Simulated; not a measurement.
# CH11NO2Si3: results and run times by method

CH11NO2Si3 has 18 atoms, and is taken here as neutral and with spin multiplicity 1. A run at the CCSD(T)/def2-TZVPP level (404 basis functions) needed 40 s, on one NVIDIA H100 GPU and 4 threads of an AMD EPYC 7R13 (Zen 3).

Neighbour distances include: Si–O 1.63 to 1.64 Å, Si–N 1.70 Å, Si–C 1.85 Å, Si–H 1.48 to 1.49 Å. The geometry need not be a minimum. Single points, run with an electronic-structure code. Hardware for each run: one NVIDIA H100 GPU and 4 threads of an AMD EPYC 7R13 (Zen 3).

| Method | Basis | Energy (hartree) | Correlation energy (hartree) | HOMO–LUMO gap (eV) | Wall time | Notes |
| --- | --- | --- | --- | --- | --- | --- |
| BLYP-D4 | def2-TZVPP (404 functions) | −1118.71959 | – | – | 6.5 s |  |
| PBE-D4 | def2-TZVPP (404 functions) | −1118.03248 | – | – | 6.5 s |  |
| B97M-V | def2-TZVPP (404 functions) | −1118.50604 | – | – | 11 s |  |
| r²SCAN-D4 | def2-TZVPP (404 functions) | −1118.57403 | – | – | 6.0 s |  |
| B3LYP-D4 | def2-TZVPP (404 functions) | −1118.87892 | – | – | 4.7 s |  |
| PBE0-D4 | def2-TZVPP (404 functions) | −1118.14058 | – | 7.64 | 5.5 s |  |
| ωB97M-V | def2-TZVPP (404 functions) | −1118.61867 | – | – | 6.0 s |  |
| PBE-QIDH | def2-TZVPP (404 functions) | −1117.85222 | – | – | 6.0 s | 19 frozen orbitals |
| MP2 | def2-QZVPP (768 functions) | −1117.01316 | −1.31947 | – | 12 s | 19 frozen orbitals |
| RPA@PBE | def2-TZVPP (404 functions) | −1117.61507 | −2.05731 | – | 8.5 s | 19 frozen orbitals |
| CCSD(T) | def2-TZVPP (404 functions) | −1116.99285 | −1.34046 | – | 40 s | 19 frozen orbitals |

No ratio to PBE-D4/def2-TZVPP is drawn for the higher levels, because of different settings or a GPU on a shared host.

The CCSD(T)/def2-TZVPP run was launched with `dft run in.yaml --threads 4 --pin off --events-out ev --progress --plain --max-ram 66560MiB --backend cuda --devices 0, --max-vram 37GiB`.

Times are wall-clock times, each measured once on a host shared with other jobs, which makes it rough. Other jobs may have used the GPU too. The times of the program are those of a development build of December 2026. Unless noted, its times include a search for a lower state from other starts. The results hold for the settings shown, and need not be converged.
